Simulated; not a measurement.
# CaSiPH5 at 2 levels of theory: results, times and hardware

CaSiPH5 has 8 atoms, and is taken here as neutral and with spin multiplicity 1. A run at the r²SCAN-D4/def2-SVP level (85 basis functions) took 7.2 s, on 1 thread of an AMD EPYC (Zen 3).

Neighbour distances include: Ca–P 2.63 Å, Ca–Si 2.80 Å, Si–P 2.18 Å, Ca–H 1.76 Å. No bond of normal length joins CaSiPH3, H and H, which come within 0.83 Å. Single points, run with an electronic-structure code. Hardware for each run: 1 thread of an AMD EPYC (Zen 3).

| Method | Basis | Energy (hartree) | Wall time | Notes |
| --- | --- | --- | --- | --- |
| r²SCAN-D4 | def2-SVP (85 functions) | −1310.95415 | 7.2 s | no search from other starts |
| HF | STO-3G (36 functions) | −1295.20252 | 0.99 s |  |

No cost ratio is given, since the runs differ in settings.

The r²SCAN-D4/def2-SVP run was launched with `dft run input.yaml --threads 1 --pin off --max-ram 2610MiB --events-out events.jsonl --progress --plain --runs-dir runs`.

Times are wall-clock times, each measured once on a shared host, where other jobs can slow it. The times of the program are those of a development build of December 2026. Unless noted, its times include a search for a lower state from other starts. Results belong to these settings; their convergence is not shown here.
